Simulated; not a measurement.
Timings for GeSi2H6O8F2: RPBE and ωB97

GeSi2H6O8F2 has 19 atoms, and is taken here with a charge of −1 and with spin multiplicity 2. A run at the ωB97/6-31G level (155 basis functions) finished in 7.0 s, on 11 threads of an AMD EPYC 7R13 (Zen 3). Every run below took under a minute.

Neighbour distances: Ge–F 1.70 Å, Ge–O 1.73 Å, Si–O 1.62 to 1.65 Å, O–H 0.96 to 0.97 Å. Single point with forces, run with an electronic-structure code. Settings: def2-TZVPD (594 functions); unrestricted. RPBE took 15 s on one NVIDIA H100 GPU and 11 threads of an AMD EPYC 7R13 (Zen 3). Result: energy −3461.78654 hartree.

Another geometry was used too. Neighbour distances: Ge–F 1.64 Å, Ge–O 1.66 Å, Si–O 1.56 to 1.58 Å, O–H 0.92 to 0.93 Å. The geometry need not be a minimum. Single point, run with an electronic-structure code. Settings: 6-31G (155 functions); restricted open-shell. ωB97 took 7.0 s on 11 threads of an AMD EPYC 7R13 (Zen 3). Result: energy −3460.63329 hartree.

The ωB97/6-31G run was launched with:
    dft run in.yaml --threads 11 --pin off --events-out ev --progress --plain --max-ram 174080MiB --backend cpu

Times are wall-clock times, each measured once on a host shared with other jobs, which makes it rough. The times of the program are those of a development build of December 2026. Unless noted, its times include a search for a lower state from other starts. Results belong to these settings; their convergence is not shown here.
